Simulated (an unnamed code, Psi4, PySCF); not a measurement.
# Timings for C2HF5: CCSD(T) and more

C2HF5 (SMILES FC(F)C(F)(F)F) has 8 atoms, and is taken here as neutral and with spin multiplicity 1. A run at the CCSD(T)/def2-TZVPP level (231 basis functions) needed 4.1 min in the unnamed code, on 4 threads of an Arm Neoverse V1.

Neighbour distances: C–F 1.32 to 1.34 Å, C–C 1.53 Å, C–H 1.09 Å. Single points, run with the unnamed code. Each run used 4 threads of an Arm Neoverse V1.

| Method | Basis | Energy (hartree) | Correlation energy (hartree) | HOMO–LUMO gap (eV) | Dipole (D) | Wall time | Notes |
| --- | --- | --- | --- | --- | --- | --- | --- |
| LDA | def2-TZVPP (231 functions) | −572.45067 | – | 9.01 | – | 0.95 s |  |
| BLYP-D4 | def2-TZVPP (231 functions) | −576.23412 | – | 9.11 | – | 1.5 s |  |
| B97M-V | def2-TZVPP (231 functions) | −576.10892 | – | 10.04 | – | 8.0 s |  |
| r²SCAN-D4 | def2-TZVPP (231 functions) | −576.04768 | – | 10.09 | 1.43 | 4.0 s | also forces |
| HF | 6-31G (65 functions) | −573.31777 | – | – | – | 0.20 s |  |
| HSE06-D4 | def2-TZVPP (231 functions) | −575.70960 | – | 11.18 | – | 2.6 s |  |
| PBE0-D4 | def2-TZVPP (231 functions) | −575.73324 | – | 11.96 | – | 2.4 s |  |
| r²SCANh-D4 | def2-TZVPP (231 functions) | −576.01602 | – | 11.21 | – | 4.0 s |  |
| B2PLYP | def2-TZVPP (231 functions) | −575.96137 | – | – | – | 4.4 s | 7 frozen orbitals |
| MP2 | def2-QZVPP (429 functions) | −575.49036 | −1.69368 | – | – | 18 s | 7 frozen orbitals |
| RPA@PBE | def2-TZVPP (231 functions) | −576.00448 | −2.32336 | – | – | 4.4 s | 7 frozen orbitals |
| CCSD(T) | def2-TZVPP (231 functions) | −575.38231 | −1.61026 | – | – | 4.1 min | 7 frozen orbitals |

With matching settings and hardware, B2PLYP/def2-TZVPP took about 2.9 times as long as BLYP-D4/def2-TZVPP, RPA@PBE/def2-TZVPP about 2.9 times and CCSD(T)/def2-TZVPP about 160 times. No ratio to BLYP-D4/def2-TZVPP is drawn for r²SCAN-D4/def2-TZVPP or MP2/def2-QZVPP, since the runs differ in settings.

Neighbour distances: C–F 1.32 to 1.34 Å, C–C 1.53 Å, C–H 1.09 Å. Single points, run with Psi4 1.11. Settings: cc-pVDZ (103 functions).

| Method | Energy (hartree) | Correlation energy (hartree) | HOMO–LUMO gap (eV) | Dipole (D) | Notes |
| --- | --- | --- | --- | --- | --- |
| PBE | −575.49203 | – | 9.25 | 1.20 | also forces |
| r²SCAN | −575.81361 | – | 10.23 | 1.34 | also forces |
| HF | −573.54324 | – | 20.16 | 1.75 | also forces |
| ωB97M-V | −575.91738 | – | 16.38 | 1.37 |  |
| B2PLYP | −575.61637 | – | – | – | 7 frozen orbitals; density fitting for correlation |
| MP2 | −574.72751 | −1.18427 | – | – | 7 frozen orbitals |
| MP3 | −574.73314 | −1.18990 | – | – | 7 frozen orbitals |
| CCSD | −574.74888 | −1.20564 | – | – | 7 frozen orbitals |

MP2 gives 98 % of the correlation energy of CCSD.

Neighbour distances: C–F 1.32 to 1.34 Å, C–C 1.53 Å, C–H 1.09 Å. NMR calculations, run with PySCF 2.14.0 (with in-house routines). Settings: pcSseg-2 (266 functions); density fitting. Hardware for each run: 1 thread of an AMD EPYC 9R45 (Zen 5).

| Method | Mean C shielding (ppm) | Mean H shielding (ppm) | HOMO–LUMO gap (eV) |
| --- | --- | --- | --- |
| KT3 | 60.9 | 25.68 | 8.78 |
| B97-2 | 62.8 | 25.83 | 11.08 |

The CCSD(T)/def2-TZVPP run was launched with `dft run in.yaml --threads 4 --pin off --events-out ev --progress --plain --max-ram 10444MiB`.

Times are wall-clock times, each measured once on a host shared with other jobs, which makes it rough. The times of the unnamed code are those of a development build of December 2026. Unless noted, its times include a search for a lower state from other starts. The results hold for the settings shown, and need not be converged.
